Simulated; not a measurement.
# Timings for Ga31GeN32: PBEsol and HSE06

The system is a supercell of composition Ga31GeN32 with a charge of −1 per cell. A run at the HSE06 level (64 atoms, 1×1×1 shifted k mesh) needed 15 s, on one NVIDIA GB200 GPU and 8 threads of an Arm Neoverse V2.

Cell: 64 atoms, edges of 8.996 Å, angles of 90°, 11.38 Å³ per atom. Single point with forces, populations and analysis of states, computed with an electronic-structure code. Settings: plane waves to 420 eV with PAW; a 1×1×1 shifted k mesh; no spin polarisation; symmetry off. HSE06 took 15 s on one NVIDIA GB200 GPU and 8 threads of an Arm Neoverse V2. Result: gap 1.30 eV, largest force 0.171 eV/Å.

At one k point in this cell, the results of HSE06 may be off.

Starting cell: 64 atoms, edges of 8.996 Å, angles of 90°, 11.38 Å³ per atom. Its atoms' positions may differ from those above. Relaxation of the atoms, computed with an electronic-structure code. Further output: populations. Settings: plane waves to 420 eV with PAW; a 1×1×1 shifted k mesh; no spin polarisation; symmetry off. PBEsol took 3.8 s on one NVIDIA GB200 GPU and 8 threads of an Arm Neoverse V2. Result: gap 1.05 eV.

The HSE06 run was launched with `dft run in.yaml --threads 8 --pin off --max-ram 118750MiB --runs-dir r --events-out ev --progress --plain --backend cuda --devices 0, --max-vram 170GiB`.

Each time is the wall time of a single run on a host shared with other jobs, which makes it rough. Other jobs may have used the GPU too. The program was a development build of December 2026, and later builds may differ in speed. Gaps lie between the cell's highest filled and lowest empty level on the k mesh. The 1×1×1 mesh is coarse, and a denser one would cost more. Results belong to these settings; their convergence is not shown here.
